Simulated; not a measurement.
# The cost of calculations on Na5

Na5 has 5 atoms, and is taken here with a charge of −1 and with spin multiplicity 3, which need not be its ground state. A run at the RPA@PBE/def2-TZVPD level (175 basis functions) needed 8.0 s, on 4 threads of an Arm Neoverse V1, building on an earlier run.

Neighbour distances: Na–Na 3.37 to 4.11 Å. Single points, computed with an electronic-structure code. Settings: def2-TZVPD (175 functions); unrestricted; no search from other starts; started from an earlier run. Hardware for each run: 4 threads of an Arm Neoverse V1.

| Method | Energy (hartree) | Correlation energy (hartree) | Wall time | Notes |
| --- | --- | --- | --- | --- |
| LDA | −807.27585 | – | 2.3 s |  |
| PBE | −810.92821 | – | 4.4 s |  |
| B97M-V | −811.30191 | – | 17 s |  |
| r²SCAN | −811.33886 | – | 14 s |  |
| HF | −809.29774 | – | 8.0 s |  |
| CAM-B3LYP | −811.43614 | – | 12 s |  |
| PBE0 | −810.99462 | – | 7.5 s |  |
| B2PLYP | −811.13814 | – | 11 s | 5 frozen orbitals |
| MP2 | −810.16077 | −0.86299 | 5.5 s | 5 frozen orbitals |
| RPA@PBE | −810.63998 | −1.37861 | 8.0 s | 5 frozen orbitals |

No ratio to PBE is drawn for the higher levels, because of a start from an earlier run. The highest filled level lies above zero in at least one run, where the extra charge is then held only by the finite basis. ⟨S²⟩ of the unrestricted determinant reaches 2.72, against 2.00 for a pure spin state.

The RPA@PBE run was launched with `dft run in.yaml --threads 4 --pin off --events-out ev --progress --plain --max-ram 3916MiB`.

Each time is the wall time of a single run on a host shared with other jobs, which makes it rough. The times of the program are those of a development build of December 2026. The results hold for the settings shown, and need not be converged.
